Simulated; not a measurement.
# What r²SCAN and CCSD(T) cost for C3H2SZn

C3H2SZn (SMILES S=CC#[C][ZnH]) has 7 atoms, and is taken here as neutral and with spin multiplicity 1. A run at the CCSD(T)/def2-SVP level (101 basis functions) finished in 23 s, on 2 threads of an Intel Xeon at 2.5 GHz (Skylake/Cascade Lake). Every run below took under a minute.

Neighbour distances include: Zn–C 1.90 Å, C–S 1.63 Å, C–C 1.23 to 1.41 Å, Zn–H 1.53 Å. Single points, computed with an electronic-structure code. Each one ran with 2 threads of an Intel Xeon at 2.5 GHz (Skylake/Cascade Lake).
- PBE0 (def2-TZVPD, 226 functions; also forces): 20 s; energy −2292.53533 hartree, HOMO–LUMO gap 3.61 eV, dipole 2.57 D
- MP2 (def2-TZVPP, 227 functions; 13 frozen orbitals): 22 s; energy −2291.52165 hartree, correlation energy −1.46225 hartree
- CCSD(T) (def2-SVP, 101 functions; 13 frozen orbitals): 23 s; energy −2290.46161 hartree, correlation energy −0.91473 hartree

No ratio to PBE0/def2-TZVPD is drawn for MP2/def2-TZVPP or CCSD(T)/def2-SVP, since the runs differ in settings.

Another geometry was used too. Neighbour distances include: Zn–C 1.93 Å, C–S 1.63 Å, C–C 1.22 to 1.39 Å, Zn–H 1.48 Å. Single point, run with an electronic-structure code. Settings: def2-SVP (101 functions); no search from other starts. r²SCAN-D4 took 2.8 s on 2 threads of an Intel Xeon at 2.5 GHz (Skylake/Cascade Lake). Result: energy −2292.43321 hartree, HOMO–LUMO gap 1.81 eV.

The CCSD(T)/def2-SVP run was launched with `dft run input.yaml --threads 2 --pin off --max-ram 4350MiB --events-out events.jsonl --progress --plain --runs-dir runs`.

Each time is the wall time of a single run on a shared host, where other jobs can slow it. The program was a development build of December 2026, and later builds may differ in speed. Unless noted, its times include a search for a lower state from other starts. The results hold for the settings shown, and need not be converged.
